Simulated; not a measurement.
# The cost of calculations on HfGa2

The system is a crystal of composition HfGa2. A relaxation of cell and atoms at the r²SCAN level (12 atoms, 6×6×6 k mesh) needed 61 s, on 4 threads of an AMD EPYC 9R45 (Zen 5). Every run below took under ten minutes.

Starting cell: 12 atoms, space group I4_1/amd, edges of 13.041 Å, angles of 162.2°, 162.2° and 25.3°, 17.36 Å³ per atom. Relaxations of cell and atoms, computed with an electronic-structure code. Settings: a 6×6×6 k mesh; no spin polarisation.
- PBE (plane waves to 420 eV with PAW): 5.3 min on 1 thread of an Arm Neoverse V2; relaxed volume 17.70 Å³/atom, no gap
- r²SCAN (plane waves to 500 eV with PAW (an earlier set)): 61 s on 4 threads of an AMD EPYC 9R45 (Zen 5); relaxed volume 17.23 Å³/atom, no gap

No cost ratio is given, since the runs differ in hardware and settings.

The r²SCAN run was launched with `dft run input.yaml --threads 4 --pin off --max-ram 10240MiB --backend cpu --events-out ev --progress --plain --runs-dir out`.

Times are wall-clock times, each measured once on a shared host, where other jobs can slow it. The program was a development build of December 2026, and later builds may differ in speed. Results belong to these settings; their convergence is not shown here.
